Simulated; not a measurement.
# The cost of calculations on C4H16N2O3Si2Ti

C4H16N2O3Si2Ti has 28 atoms, and is taken here with a charge of −1 and with spin multiplicity 2. A run at the PBE0-D4/def2-TZVP level (494 basis functions) finished in 6.5 s, on one NVIDIA H100 GPU and 2 threads of an AMD EPYC 7R13 (Zen 3). Every run below took under a minute.

Neighbour distances include: Ti–Si 3.22 Å, Ti–O 1.84 Å, Ti–N 1.89 to 1.90 Å, Ti–C 2.86 to 2.94 Å. Single points, run with an electronic-structure code. Settings: def2-TZVP (494 functions); unrestricted; no search from other starts; density fitting. Each one ran with one NVIDIA H100 GPU and 2 threads of an AMD EPYC 7R13 (Zen 3).

| Method | Energy (hartree) | Wall time | Notes |
| --- | --- | --- | --- |
| PBE-D4 | −1925.17007 | 13 s | started from an earlier run |
| HF | −1921.12338 | 6.0 s | started from an earlier run |
| PBE0-D4 | −1925.26726 | 6.5 s |  |

No ratio to PBE-D4 is drawn for PBE0-D4, since the runs differ in settings. The highest filled level lies above zero in at least one run, where the extra charge is then held only by the finite basis.

The PBE0-D4 run was launched with `dft run in.yaml --threads 2 --pin off --events-out ev --progress --plain --max-ram 31744MiB --backend cuda --devices 0, --max-vram 18GiB`.

Times are wall-clock times, each measured once on a host shared with other jobs, which makes it rough. Other jobs may have used the GPU too. The program was a development build of December 2026, and later builds may differ in speed. Results belong to these settings; their convergence is not shown here.
